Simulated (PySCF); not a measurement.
# Timings for C2H4OSSi: PBE, B3LYP and more

C2H4OSSi (SMILES C#C[SiH](O)S) has 9 atoms, and is taken here as neutral and with spin multiplicity 1. An NMR calculation at the B3LYP/pcSseg-2 level (250 basis functions) took 21 s in PySCF, on 1 thread of an Arm Neoverse V2.

Neighbour distances include: Si–S 2.14 Å, Si–O 1.66 Å, Si–C 1.83 Å, C–C 1.22 Å. NMR calculations, computed with PySCF 2.14.0 (with in-house routines). Settings: pcSseg-2 (250 functions); density fitting. Hardware for each run: 1 thread of an Arm Neoverse V2.

| Method | Mean C shielding (ppm) | Mean H shielding (ppm) | HOMO–LUMO gap (eV) | Wall time |
| --- | --- | --- | --- | --- |
| BP86 | 83.5 | 28.62 | 4.87 | 28 s |
| PBE | 83.2 | 28.56 | 4.85 | 28 s |
| B3LYP | 83.0 | 28.87 | 6.50 | 21 s |
| BHandHLYP | 86.3 | 28.90 | 8.98 | 20 s |
| PBE0 | 85.9 | 28.64 | 6.97 | 21 s |

With matching settings and hardware, PBE0 took about 0.75 times as long as PBE. A ratio under one can come from fewer iterations or a quieter host.

Times are wall-clock times, each measured once on a host shared with other jobs, which makes it rough. The results hold for the settings shown, and need not be converged.
